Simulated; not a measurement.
# Timings for C4H5ClO: r²SCAN, CCSD(T) and more

C4H5ClO (SMILES O=C=CCCCl) has 11 atoms, and is taken here as neutral and with spin multiplicity 1. A run at the CCSD(T)/def2-SVP level (113 basis functions) took 12 s, on 2 threads of an Arm Neoverse V2. Every run below took under a minute.

Neighbour distances: C–Cl 1.81 Å, C–O 1.17 Å, C–C 1.32 to 1.52 Å, C–H 1.09 to 1.10 Å. Single points, run with an electronic-structure code. Each run used 2 threads of an Arm Neoverse V2.
- MP2 (def2-TZVPP, 267 functions; 10 frozen orbitals): 6.0 s; energy −689.88079 hartree, correlation energy −1.06498 hartree
- CCSD(T) (def2-SVP, 113 functions; 10 frozen orbitals): 12 s; energy −689.31834 hartree, correlation energy −0.92626 hartree

No ratio is drawn from the two times, since the runs differ in settings.

Another geometry was used too. Neighbour distances: C–Cl 1.79 Å, C–O 1.16 Å, C–C 1.29 to 1.52 Å, C–H 1.08 to 1.09 Å. Single point, run with an electronic-structure code. Settings: def2-SVP (113 functions); no search from other starts. r²SCAN-D4 took 1.8 s on 2 threads of an Arm Neoverse V2. Result: energy −690.34942 hartree.

The CCSD(T)/def2-SVP run was launched with `dft run input.yaml --threads 2 --pin off --max-ram 4350MiB --events-out events.jsonl --progress --plain --runs-dir runs`.

Times are wall-clock times, each measured once on a shared host, where other jobs can slow it. The program was a development build of December 2026, and later builds may differ in speed. Unless noted, its times include a search for a lower state from other starts. The results hold for the settings shown, and need not be converged.
